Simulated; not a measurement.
# The cost of calculations on LaHf15Si16O63

The system is a supercell of composition LaHf15Si16O63 with a charge of +1 per cell. A run at the HSE06 level (95 atoms, 1×1×1 k mesh) needed 15 s, on one NVIDIA H100 GPU and 4 threads of an AMD EPYC 7R13 (Zen 3), building on an earlier run.

Cell: 95 atoms, edges of 11.159 Å, angles of 106.9°, 106.9° and 114.8°, 11.19 Å³ per atom. Single points with forces, computed with an electronic-structure code. Settings: a 1×1×1 k mesh; no spin polarisation. Each one ran with one NVIDIA H100 GPU and 4 threads of an AMD EPYC 7R13 (Zen 3).
- PBE (plane waves to 420 eV with PAW (an earlier set); started from an earlier run): 3.2 s; gap 4.32 eV, largest force 0.017 eV/Å
- r²SCAN (plane waves to 500 eV with PAW (an earlier set)): 3.6 s; gap 4.78 eV, largest force 0.465 eV/Å
- HSE06 (plane waves to 420 eV with PAW (an earlier set); started from an earlier run; also populations and analysis of states): 15 s; gap 5.98 eV, largest force 0.520 eV/Å

No ratio to PBE is drawn for r²SCAN or HSE06, since the runs differ in settings. From PBE to HSE06 the gap goes from 4.32 to 5.98 eV.

Times are wall-clock times, each measured once on a shared host, where other jobs can slow it. Other jobs may have used the GPU too. The times of the program are those of a development build of December 2026. Gaps lie between the cell's highest filled and lowest empty level on the k mesh. The 1×1×1 mesh is coarse, and a denser one would cost more. Results belong to these settings; their convergence is not shown here.
